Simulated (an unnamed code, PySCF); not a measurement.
# The cost of calculations on CH11ClSi4

CH11ClSi4 (SMILES C[SiH2][SiH]([SiH3])[SiH2]Cl) has 17 atoms, and is taken here as neutral and with spin multiplicity 1. A run at the CCSD(T)/def2-SVP level (159 basis functions) took 14 s in the unnamed code, on 4 threads of an Intel Xeon Platinum 8375C (Ice Lake).

Neighbour distances include: Si–Cl 2.09 Å, Si–Si 2.34 to 2.35 Å, Si–C 1.88 Å, Si–H 1.49 to 1.50 Å. Single points, run with the unnamed code. Each run used 4 threads of an Intel Xeon Platinum 8375C (Ice Lake).

| Method | Basis | Energy (hartree) | Correlation energy (hartree) | Wall time | Notes |
| --- | --- | --- | --- | --- | --- |
| MP2 | def2-TZVPP (395 functions) | −1660.50313 | −0.87186 | 9.3 s | 26 frozen orbitals |
| CCSD(T) | def2-SVP (159 functions) | −1659.82681 | −0.80638 | 14 s | 26 frozen orbitals |

No cost ratio is given, since the runs differ in settings.

Another geometry was used too. Neighbour distances include: Si–Cl 2.04 Å, Si–Si 2.33 to 2.34 Å, Si–C 1.90 Å, Si–H 1.46 to 1.48 Å. NMR calculation with field gradients and fields on a grid, run with PySCF 2.14.0 (with in-house routines). Settings: pcSseg-1 (192 functions); density fitting; PBE0. Result: mean C shielding 194.3 ppm, mean H shielding 28.57 ppm, HOMO–LUMO gap 7.28 eV.

Neighbour distances include: Si–Cl 2.04 Å, Si–Si 2.33 to 2.34 Å, Si–C 1.90 Å, Si–H 1.46 to 1.48 Å. Single point, computed with the unnamed code. Settings: def2-SVP (159 functions); no search from other starts. r²SCAN-D4 took 1.6 s on 4 threads of an Intel Xeon Platinum 8375C (Ice Lake). Result: energy −1662.24622 hartree.

The CCSD(T)/def2-SVP run was launched with `dft run input.yaml --threads 4 --pin off --max-ram 7830MiB --events-out events.jsonl --progress --plain --runs-dir runs`.

Times are wall-clock times, each measured once on a host shared with other jobs, which makes it rough. The times of the unnamed code are those of a development build of December 2026. Unless noted, its times include a search for a lower state from other starts. Results belong to these settings; their convergence is not shown here.
